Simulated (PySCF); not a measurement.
# C2H3EuO2: results and run times by method

C2H3EuO2 has 8 atoms, and is taken here with a charge of +2 and with spin multiplicity 1. A run at the ωB97X level (104 basis functions) finished in 19 s in PySCF, on 2 threads of an Arm Neoverse V1, building on an earlier run.

Neighbour distances include: Eu–O 2.14 to 2.15 Å, Eu–C 2.58 Å, C–O 1.31 Å, C–C 1.46 Å. Single points with forces, run with PySCF 2.14.0. Settings: Eu lcecp-1-SVP with ECP52, O def2-SVP, C def2-SVP, H def2-SVP (104 functions); density fitting; 6 f electrons in the core, outside the multiplicity; started from an earlier run. Each one ran with 2 threads of an Arm Neoverse V1.
- BP86: 14 s; energy −263.09388 hartree, HOMO–LUMO gap 4.12 eV
- r²SCAN: 21 s; energy −262.93226 hartree, HOMO–LUMO gap 4.72 eV
- HF: 2.8 s; energy −261.39407 hartree, HOMO–LUMO gap 12.88 eV
- ωB97X: 19 s; energy −262.97496 hartree, HOMO–LUMO gap 10.93 eV

No ratio to BP86 is drawn for r²SCAN or ωB97X, because of a start from an earlier run.

The ωB97X run was launched with `OMP_NUM_THREADS=2 python run.py`.

Times are wall-clock times, each measured once on a shared host, where other jobs can slow it. Results belong to these settings; their convergence is not shown here.
